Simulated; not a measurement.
The cost of calculations on Cd4O3

Cd4O3 has 7 atoms, and is taken here with a charge of +1 and with spin multiplicity 2. A run at the RPA@PBE/def2-TZVP level (253 basis functions) finished in 30 s, on 4 threads of an Arm Neoverse V1, building on an earlier run.

Neighbour distances: Cd–Cd 2.69 to 2.82 Å, Cd–O 2.28 to 2.54 Å, O–O 1.31 to 1.38 Å. Single points, run with an electronic-structure code. Settings: def2-TZVP (253 functions); unrestricted; no search from other starts; core potential; started from an earlier run. Each run used 4 threads of an Arm Neoverse V1.

Method     Energy (hartree)  Correlation energy (hartree)  Wall time  Notes
LDA        −893.76239        –                             3.8 s
PBE-D4     −896.30942        –                             10 s       also forces
r²SCAN-D4  −896.61173        –                             21 s
HSE06-D4   −896.20992        –                             21 s
PBE0-D4    −896.22138        –                             32 s
MP2        −894.44921        −2.68369                      28 s       3 frozen orbitals
RPA@PBE    −895.27250        −3.66379                      30 s       3 frozen orbitals

No ratio to PBE-D4 is drawn for the higher levels, since the runs differ in settings. ⟨S²⟩ of the unrestricted determinant reaches 1.18, against 0.75 for a pure spin state.

The RPA@PBE run was launched with:
    dft run in.yaml --threads 4 --pin off --events-out ev --progress --plain --max-ram 4787MiB

Times are wall-clock times, each measured once on a host shared with other jobs, which makes it rough. The times of the program are those of a development build of December 2026. Results belong to these settings; their convergence is not shown here.
